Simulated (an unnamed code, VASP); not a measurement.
How long does r²SCAN take for Li2TlH3?

The system is a crystal of composition Li2TlH3. A relaxation of cell and atoms at the r²SCAN+rVV10 level (6 atoms, 10×10×10 k mesh) took 85 s in the unnamed code, on 2 threads of an AMD EPYC 7R13 (Zen 3).

Starting cell: 6 atoms, space group Immm, edges of 6.920 Å, angles of 154.5°, 147.5° and 41.8°, 12.76 Å³ per atom. Relaxation of cell and atoms, run with the unnamed code. Settings: plane waves to 500 eV with PAW; a 10×10×10 k mesh; no spin polarisation. r²SCAN+rVV10 took 85 s on 2 threads of an AMD EPYC 7R13 (Zen 3). Result: relaxed volume 13.13 Å³/atom, no gap.

The cell is the same as at the start above. Single point with forces and stress, run with VASP 6.6.1. Settings: plane waves to 750 eV with PAW (H, Li_sv, Tl_d); an 8×8×8 k mesh; no spin polarisation. PBEsol with 1 MPI rank on an AMD EPYC (Zen 5). Result: no gap, pressure 0.0 GPa.

The r²SCAN+rVV10 run was launched with:
    dft run input.yaml --threads 2 --pin off --max-ram 20275MiB --backend cpu --events-out ev --progress --plain --runs-dir out

Each time is the wall time of a single run on a shared host, where other jobs can slow it. The unnamed code was a development build of December 2026, and later builds may differ in speed. The results hold for the settings shown, and need not be converged.
